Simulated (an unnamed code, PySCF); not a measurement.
# How long does MP2 take for CH12Si4?

CH12Si4 (SMILES C[SiH2][SiH2][SiH2][SiH3]) has 17 atoms, and is taken here as neutral and with spin multiplicity 1. A run at the MP2/def2-TZVPP level (367 basis functions) took 9.3 s in the unnamed code, on 4 threads of an Arm Neoverse V1.

Neighbour distances: Si–Si 2.35 Å, Si–C 1.89 Å, Si–H 1.50 Å, C–H 1.10 Å. Single points, run with the unnamed code. Hardware for each run: 4 threads of an Arm Neoverse V1.

| Method | Basis | Energy (hartree) | Correlation energy (hartree) | Wall time | Notes |
| --- | --- | --- | --- | --- | --- |
| MP2 | def2-TZVPP (367 functions) | −1201.33172 | −0.69069 | 9.3 s | 21 frozen orbitals |
| CCSD(T) | def2-SVP (146 functions) | −1200.86267 | −0.67488 | 14 s | 21 frozen orbitals |

No ratio is drawn from the two times, since the runs differ in settings.

Another geometry was used too. Neighbour distances: Si–Si 2.35 Å, Si–C 1.88 Å, Si–H 1.50 Å, C–H 1.10 Å. NMR calculation, computed with PySCF 2.14.0 (with in-house routines). Settings: pcSseg-1 (173 functions); density fitting; WP04. Result: mean C shielding 178.1 ppm, mean H shielding 29.16 ppm, HOMO–LUMO gap 6.99 eV.

Another geometry was used too. Neighbour distances: Si–Si 2.31 to 2.33 Å, Si–C 1.90 Å, Si–H 1.47 to 1.48 Å, C–H 1.09 Å. Single point, computed with the unnamed code. Settings: def2-SVP (146 functions); no search from other starts. r²SCAN-D4 took 1.8 s on 4 threads of an Arm Neoverse V1. Result: energy −1202.75768 hartree.

The MP2/def2-TZVPP run was launched with `dft run input.yaml --threads 4 --pin off --max-ram 7830MiB --events-out events.jsonl --progress --plain --runs-dir runs`.

Each time is the wall time of a single run on a shared host, where other jobs can slow it. The unnamed code was a development build of December 2026, and later builds may differ in speed. Unless noted, its times include a search for a lower state from other starts. The results hold for the settings shown, and need not be converged.
